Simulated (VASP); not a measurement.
# OsTe: results and run times by method

The system is a crystal of composition OsTe. A run at the HSE06 level (2 atoms, 4×4×4 k mesh) took 22 min in VASP, with 1 MPI rank on an Intel Xeon.

Cell: 2 atoms, space group P4/mmm, edges of 3.611, 3.611 and 3.770 Å, angles of 90°, 24.58 Å³ per atom. Single points with forces and stress, computed with VASP 6.6.1. Settings: no spin polarisation.

| Method | Basis | k mesh | Gap (eV) | Pressure (GPa) | Wall time | Hardware | Notes |
| --- | --- | --- | --- | --- | --- | --- | --- |
| PBE | PAW (Os, Te), 600 eV | 6×6×4 | none | −23.5 | 17 s | 1 MPI rank, AMD EPYC (Zen 5) | also fields on a grid |
| HSE06 | PAW (Os, Te), 520 eV | 4×4×4 | none | −30.3 | 22 min | 1 MPI rank, Intel Xeon |  |

No ratio is drawn from the two times, since the runs differ in hardware and settings. The time of HSE06 includes a first step with PBE, which took 8.1 s.

Each step of the HSE06 run was launched with `mpirun -np 1 vasp_std > vasp.out`.

Times are wall-clock times, each measured once on a host shared with other jobs, which makes it rough. Results belong to these settings; their convergence is not shown here.
